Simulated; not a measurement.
# What PBE and MP2 cost for HgS2

HgS2 has 3 atoms, and is taken here as neutral and with spin multiplicity 1. A run at the MP2/def2-TZVP level (117 basis functions) took 3.4 s, on 2 threads of an Arm Neoverse V2, building on an earlier run. Every run below took under a minute.

Neighbour distances: Hg–S 2.23 Å. Single points, run with an electronic-structure code. Settings: def2-TZVP (117 functions); no search from other starts; core potential; started from an earlier run. Each run used 2 threads of an Arm Neoverse V2.

| Method | Energy (hartree) | Correlation energy (hartree) | HOMO–LUMO gap (eV) | Wall time | Notes |
| --- | --- | --- | --- | --- | --- |
| PBE-D4 | −949.54221 | – | – | 4.5 s |  |
| B97M-V | −949.61149 | – | – | 25 s |  |
| r²SCAN-D4 | −949.84581 | – | – | 14 s |  |
| HSE06-D4 | −949.52685 | – | 0.40 | 6.0 s |  |
| r²SCAN0-D4 | −949.75764 | – | 1.19 | 15 s |  |
| ωB97M-V | −949.67052 | – | 4.58 | 37 s |  |
| MP2 | −948.33933 | −0.86520 | – | 3.4 s | 10 frozen orbitals |

No ratio to PBE-D4 is drawn for the higher levels, because of a start from an earlier run.

The MP2 run was launched with `dft run in.yaml --threads 2 --pin off --events-out ev --progress --plain --max-ram 4352MiB`.

Each time is the wall time of a single run on a host shared with other jobs, which makes it rough. The program was a development build of December 2026, and later builds may differ in speed. The results hold for the settings shown, and need not be converged.
